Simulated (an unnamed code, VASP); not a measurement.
# The cost of calculations on PbSnF4

The system is a crystal of composition PbSnF4. A relaxation of cell and atoms at the r²SCAN+rVV10 level (6 atoms, 6×6×4 k mesh) took 69 s in the unnamed code, on 2 threads of an Intel Xeon at 2.5 GHz (Skylake/Cascade Lake).

Starting cell: 6 atoms, space group P4/mmm, edges of 4.137, 4.137 and 5.849 Å, angles of 90°, 16.68 Å³ per atom. Relaxation of cell and atoms, run with the unnamed code. Settings: plane waves to 500 eV with PAW; a 6×6×4 k mesh; no spin polarisation. r²SCAN+rVV10 took 69 s on 2 threads of an Intel Xeon at 2.5 GHz (Skylake/Cascade Lake). Result: relaxed volume 16.63 Å³/atom, gap 3.57 eV.

The cell is the same as at the start above. Single point with forces and stress, computed with VASP 6.6.1. Settings: plane waves to 600 eV with PAW (F, Pb_d, Sn_d); a 6×6×4 k mesh; no spin polarisation; PBEsol. Result: gap 3.17 eV, pressure −0.2 GPa.

The r²SCAN+rVV10 run was launched with `dft run input.yaml --threads 2 --pin off --max-ram 2211MiB --backend cpu --events-out ev --progress --plain --runs-dir out`.

Times are wall-clock times, each measured once on a host shared with other jobs, which makes it rough. The unnamed code was a development build of December 2026, and later builds may differ in speed. Gaps are read on the k mesh, which can miss the band edges. Results belong to these settings; their convergence is not shown here.
